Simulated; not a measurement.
# B5N6: results and run times by method

B5N6 has 11 atoms, and is taken here as neutral and with spin multiplicity 2. A run at the PBE0-D4/def2-TZVPD level (407 basis functions) needed 3.3 min, on 4 threads of an Intel Xeon at 2.5 GHz. Every run below took under five minutes.

Neighbour distances: N–N 1.37 Å, B–N 1.28 to 1.38 Å. Single points, computed with an electronic-structure code. Settings: unrestricted; no search from other starts. Each one ran with 4 threads of an Intel Xeon at 2.5 GHz.
- PBE-D4 (def2-TZVPD, 407 functions; started from an earlier run): 24 s; energy −452.53827 hartree
- wPBEh (STO-3G, 55 functions; density fitting; also forces): 4.5 s; energy −446.58012 hartree, dipole 0.51 D
- PBE0-D4 (def2-TZVPD, 407 functions): 3.3 min; energy −452.53787 hartree

No ratio to PBE-D4/def2-TZVPD is drawn for PBE0-D4/def2-TZVPD, since the runs differ in settings.

The PBE0-D4/def2-TZVPD run was launched with `dft run in.yaml --threads 4 --pin off --events-out ev --progress --plain --max-ram 4787MiB`.

Times are wall-clock times, each measured once on a host shared with other jobs, which makes it rough. The program was a development build of December 2026, and later builds may differ in speed. Results belong to these settings; their convergence is not shown here.
